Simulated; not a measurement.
How long does CCSDT(Q) take for GaPHO?

GaPHO has 4 atoms, and is taken here with a charge of +1 and with spin multiplicity 1. A run at the CCSDT(Q)/cc-pVDZ level (64 basis functions) needed 21 s, on 1 thread of an Arm Neoverse V1.

Neighbour distances: Ga–P 2.20 Å, Ga–O 1.96 Å, P–O 1.63 Å, Ga–H 1.55 Å. Single points, run with an electronic-structure code. Each one ran with 1 thread of an Arm Neoverse V1.

Method          Basis                     Energy (hartree)  Correlation energy (hartree)  Wall time  Notes
PBE             cc-pVDZ (64 functions)    −2341.15947       –                             6.0 s      unrestricted
B97M-V          cc-pVDZ (64 functions)    −2341.19769       –                             27 s       unrestricted
r²SCAN          cc-pVDZ (64 functions)    −2341.60070       –                             24 s       unrestricted; also forces
HF              cc-pVDZ (64 functions)    −2339.08855       –                             8.0 s      unrestricted
B3LYP           cc-pVDZ (64 functions)    −2341.74247       –                             4.8 s      unrestricted
CAM-B3LYP       cc-pVDZ (64 functions)    −2341.77063       –                             6.5 s      unrestricted
ωB97M-V         cc-pVDZ (64 functions)    −2341.54016       –                             20 s       unrestricted; also forces
B2PLYP          cc-pVDZ (64 functions)    −2341.07388       –                             14 s       20 frozen orbitals; unrestricted
MP2             cc-pVDZ (64 functions)    −2339.45778       −0.37076                      2.4 s      15 frozen orbitals; also forces
RPA@PBE         cc-pVDZ (64 functions)    −2339.60796       −0.56910                      12 s       20 frozen orbitals; unrestricted
SC-NEVPT2(4,3)  STO-3G (33 functions)     −2312.18650       –                             1.1 s
CCSD(T)         cc-pVDZ (64 functions)    −2339.51061       −0.42372                      9.5 s      no frozen orbitals; density fitting
CCSD(T)         def2-SVPD (93 functions)  −2339.10871       −0.39877                      11 s       20 frozen orbitals; density fitting; also forces
CCSDT(Q)        cc-pVDZ (64 functions)    −2339.47510       −0.38806                      21 s       20 frozen orbitals

No ratio to PBE/cc-pVDZ is drawn for the higher levels, because of different settings or searches for a lower state. ⟨S²⟩ of the unrestricted determinant reaches 0.34, against 0.00 for a pure spin state.

The CCSDT(Q)/cc-pVDZ run was launched with:
    dft run in.yaml --threads 1 --pin off --events-out ev --progress --plain --max-ram 2393MiB

Times are wall-clock times, each measured once on a shared host, where other jobs can slow it. The program was a development build of December 2026, and later builds may differ in speed. Unless noted, its times include a search for a lower state from other starts. Results belong to these settings; their convergence is not shown here.
